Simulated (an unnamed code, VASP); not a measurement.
# BaTiS3 at 2 levels of theory: results, times and hardware

The system is a crystal of composition BaTiS3. A relaxation of cell and atoms at the r²SCAN+U level (5 atoms, 4×4×4 k mesh) needed 79 s in the unnamed code, on 2 threads of an Intel Xeon Platinum 8259CL (Cascade Lake).

Starting cell: 5 atoms, space group Amm2, edges of 4.523, 4.555 and 4.555 Å, angles of 89.9°, 90° and 90°, 18.76 Å³ per atom. Relaxation of cell and atoms, run with the unnamed code. Settings: plane waves to 500 eV with PAW; a 4×4×4 k mesh; no spin polarisation. r²SCAN+U (U = 4 eV on Ti) took 79 s on 2 threads of an Intel Xeon Platinum 8259CL (Cascade Lake). Result: relaxed volume 23.09 Å³/atom, gap 0.77 eV.

Another cell: 5 atoms, space group Amm2, edges of 4.816, 4.913 and 4.913 Å, angles of 88.9°, 90° and 90°, 23.25 Å³ per atom. Single point with forces, stress and fields on a grid, computed with VASP 6.6.1. Settings: plane waves to 500 eV with PAW (Ba_sv, S, Ti_sv); an 8×8×8 k mesh; no spin polarisation; PBE+U (U = 4 eV on Ti) with 1 MPI rank on an Intel Xeon Platinum 8488C (Sapphire Rapids). Result: gap 0.34 eV, pressure 0.6 GPa, largest force 0.242 eV/Å.

The r²SCAN+U run was launched with `dft run input.yaml --threads 2 --pin off --max-ram 5120MiB --backend cpu --events-out ev --progress --plain --runs-dir out`.

Each time is the wall time of a single run on a shared host, where other jobs can slow it. The times of the unnamed code are those of a development build of December 2026. Gaps are read on the k mesh, which can miss the band edges. The results hold for the settings shown, and need not be converged.
